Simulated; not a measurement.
# How long does BHLYP take for BSiNH7?

BSiNH7 has 10 atoms, and is taken here as neutral and with spin multiplicity 2. A geometry optimisation at the BHLYP-D4/6-31G* level (63 basis functions) needed 2.4 min, on 1 thread of an Arm Neoverse V1. Every run below took under five minutes.

Neighbour distances at the start: B–N 1.39 Å, Si–H 1.48 Å, N–H 1.00 Å, B–H 1.19 Å. No bond of normal length joins BNH4 and SiH3, which come within 2.67 Å. Geometry optimisation, computed with an electronic-structure code. Settings: 6-31G* (63 functions); unrestricted. BHLYP-D4 took 2.4 min on 1 thread of an Arm Neoverse V1. Result: energy −373.19728 hartree, dipole 1.76 D.

Neighbour distances at the start: B–N 1.40 Å, Si–H 1.50 Å, N–H 1.02 Å, B–H 1.20 to 1.21 Å. No bond of normal length joins BNH4 and SiH3, which come within 2.66 Å. Geometry optimisation, computed with an electronic-structure code. Settings: 6-31G* (63 functions); unrestricted. PBE took 68 s on 1 thread of an Intel Xeon 6975P-C (Granite Rapids). Result: energy −372.95886 hartree, dipole 1.97 D.

The BHLYP-D4 run was launched with `dft run input.yaml --threads 1 --pin off --max-ram 2048MiB --backend cpu --events-out ev --progress --plain --runs-dir out`.

Times are wall-clock times, each measured once on a host shared with other jobs, which makes it rough. The times of the program are those of a development build of December 2026. Unless noted, its times include a search for a lower state from other starts. The results hold for the settings shown, and need not be converged.
